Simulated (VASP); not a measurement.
Ir2B: results and run times by method

The system is a crystal of composition Ir2B. A run at the r²SCAN level (6 atoms, 10×10×10 k mesh) finished in 7.0 min in VASP, with 1 MPI rank on an Intel Xeon.

Cell: 6 atoms, space group I4/mcm, edges of 4.403 Å, angles of 105.4°, 105.4° and 117.9°, 10.77 Å³ per atom. Single point with forces and stress, computed with VASP 6.6.1. Settings: plane waves to 550 eV with PAW (B, Ir); a 10×10×10 k mesh; no spin polarisation. r²SCAN took 7.0 min with 1 MPI rank on an Intel Xeon. Result: no gap, pressure 32.0 GPa, largest force 0.224 eV/Å.

The time of r²SCAN includes a first step with PBE, which took 93 s.

Another cell: 6 atoms, space group I4/mcm, edges of 4.458 Å, angles of 105.2°, 105.2° and 118.5°, 11.15 Å³ per atom. Single point with forces, stress and populations, computed with VASP 6.6.1. Settings: plane waves to 500 eV with PAW (B, Ir); a 6×6×6 k mesh; noncollinear spin. PBE+SOC took 16 min with 1 MPI rank on an AMD EPYC (Zen 5). Result: pressure 21.6 GPa, largest force 0.303 eV/Å.

Each step of the r²SCAN run was launched with:
    mpirun -np 1 vasp_std > vasp.out

Times are wall-clock times, each measured once on a host shared with other jobs, which makes it rough. The results hold for the settings shown, and need not be converged.
